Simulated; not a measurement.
# The cost of calculations on WO3

The system is a crystal of composition WO3. A run at the HSE06 level (8 atoms, 2×4×4 k mesh) took 51 s, on 4 threads of an Arm Neoverse V1.

Cell: 8 atoms, space group Pmma, edges of 7.493, 3.766 and 3.950 Å, angles of 90°, 13.93 Å³ per atom. Single points with forces, stress and bands on a path, run with an electronic-structure code. Settings: no spin polarisation. Each one ran with 4 threads of an Arm Neoverse V1.

| Method | Basis | k mesh | Gap (eV) | Pressure (GPa) | Largest force (eV/Å) | Wall time | Notes |
| --- | --- | --- | --- | --- | --- | --- | --- |
| PBE | PAW, 420 eV | 4×8×6 | 0.67 | 5.6 | 0.524 | 7.6 s |  |
| r²SCAN | PAW, 500 eV | 4×8×6 | 0.96 | 0.0 | 0.006 | 13 s |  |
| HSE06 | PAW, 420 eV | 2×4×4 | 1.76 | −2.6 | 0.527 | 51 s | also fields on a grid |
| PBE0 | PAW, 420 eV | 2×4×4 | 2.50 | −2.6 | 0.535 | 55 s |  |

No ratio to PBE is drawn for r²SCAN, HSE06 or PBE0, since the runs differ in settings.

Starting cell: 8 atoms, space group Pmma, edges of 7.555, 3.796 and 3.990 Å, angles of 90°, 14.30 Å³ per atom. Relaxation of cell and atoms, computed with an electronic-structure code. Settings: plane waves to 500 eV with PAW; a 4×6×6 k mesh; no spin polarisation. r²SCAN took 29 s on 4 threads of an Arm Neoverse V1. Result: relaxed volume 13.93 Å³/atom, gap 0.96 eV.

The HSE06 run was launched with `dft run input.yaml --threads 4 --pin off --max-ram 5529MiB --backend cpu --events-out ev --progress --plain --runs-dir out`.

Each time is the wall time of a single run on a host shared with other jobs, which makes it rough. The times of the program are those of a development build of December 2026. Gaps are read on the k mesh, which can miss the band edges. The results hold for the settings shown, and need not be converged.
